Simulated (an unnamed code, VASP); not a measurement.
# What r²SCAN cost for C20Br4

The system is a slab of composition C20Br4. A relaxation of the atoms at the r²SCAN+rVV10 level (24 atoms, 5×9×1 k mesh) took 7.2 min in the unnamed code, on 4 threads of an Intel Xeon Platinum 8259CL (Cascade Lake).

Starting cell: 24 atoms, edges of 5.032, 2.516 and 25.539 Å, angles of 90°. Relaxation of the atoms, computed with the unnamed code. Settings: plane waves to 500 eV with PAW (an earlier set); a 5×9×1 k mesh; no spin polarisation. r²SCAN+rVV10 took 7.2 min on 4 threads of an Intel Xeon Platinum 8259CL (Cascade Lake). Result: no gap.

Another structure of this composition, at the start: 24 atoms, edges of 4.994, 2.497 and 25.480 Å, angles of 90°. Relaxation of the atoms, run with VASP 6.6.1. Settings: plane waves to 520 eV with PAW (Br, C); a 6×10×1 k mesh; no spin polarisation; LDA. Result: no gap.

The r²SCAN+rVV10 run was launched with `dft run input.yaml --threads 4 --pin off --max-ram 10240MiB --backend cpu --events-out ev --progress --plain --runs-dir out`.

Times are wall-clock times, each measured once on a host shared with other jobs, which makes it rough. The times of the unnamed code are those of a development build of December 2026. The results hold for the settings shown, and need not be converged.
